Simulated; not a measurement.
# What PBEsol and HSE06 cost for AgSbS2

The system is a crystal of composition AgSbS2. A run at the HSE06 level (4 atoms, 4×4×4 k mesh) took 21 s, on 4 threads of an Arm Neoverse V1.

Cell: 4 atoms, space group R-3m, edges of 6.704 Å, angles of 34.2°, 21.27 Å³ per atom. Single points with forces, stress and fields on a grid, computed with an electronic-structure code. Settings: plane waves to 420 eV with PAW; no spin polarisation. Each one ran with 4 threads of an Arm Neoverse V1.

| Method | k mesh | Gap (eV) | Pressure (GPa) | Largest force (eV/Å) | Wall time |
| --- | --- | --- | --- | --- | --- |
| PBEsol | 6×6×6 | 0.13 | −2.8 | 0.161 | 1.8 s |
| HSE06 | 4×4×4 | 0.66 | −0.3 | 0.185 | 21 s |

No ratio is drawn from the two times, since the runs differ in settings.

The HSE06 run was launched with `dft run input.yaml --threads 4 --pin off --max-ram 3686MiB --backend cpu --events-out ev --progress --plain --runs-dir out`.

Each time is the wall time of a single run on a shared host, where other jobs can slow it. The times of the program are those of a development build of December 2026. Gaps are read on the k mesh, which can miss the band edges. The results hold for the settings shown, and need not be converged.
